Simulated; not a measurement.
# AlSiNH6 at 6 levels of theory: results, times and hardware

AlSiNH6 has 9 atoms, and is taken here as neutral and with spin multiplicity 1. A run at the CCSD(T)/def2-TZVPP level (199 basis functions) needed 19 s, on 2 threads of an Intel Xeon 6975P-C (Granite Rapids).

Neighbour distances include: Si–N 1.77 Å, Al–N 2.29 Å, Si–H 1.48 to 1.49 Å, Al–H 1.67 Å. Single points, run with an electronic-structure code. Settings: def2-TZVPP (199 functions). Each run used 2 threads of an Intel Xeon 6975P-C (Granite Rapids).

| Method | Energy (hartree) | Correlation energy (hartree) | HOMO–LUMO gap (eV) | Wall time | Notes |
| --- | --- | --- | --- | --- | --- |
| PBE-D4 | −589.93542 | – | – | 1.4 s |  |
| r²SCAN-D4 | −590.20409 | – | – | 2.3 s |  |
| B3LYP-D4 | −590.36144 | – | – | 1.7 s |  |
| PBE0-D4 | −589.99383 | – | 3.63 | 1.8 s |  |
| ωB97M-V | −590.22347 | – | – | 4.9 s |  |
| CCSD(T) | −589.30476 | −0.48939 | – | 19 s | 11 frozen orbitals |

With matching settings and hardware, r²SCAN-D4 took about 1.7 times as long as PBE-D4, ωB97M-V about 3.6 times and CCSD(T) about 14 times.

The CCSD(T) run was launched with `dft run in.yaml --threads 2 --pin off --events-out ev --progress --plain --max-ram 4352MiB`.

Times are wall-clock times, each measured once on a host shared with other jobs, which makes it rough. The times of the program are those of a development build of December 2026. Unless noted, its times include a search for a lower state from other starts. Results belong to these settings; their convergence is not shown here.
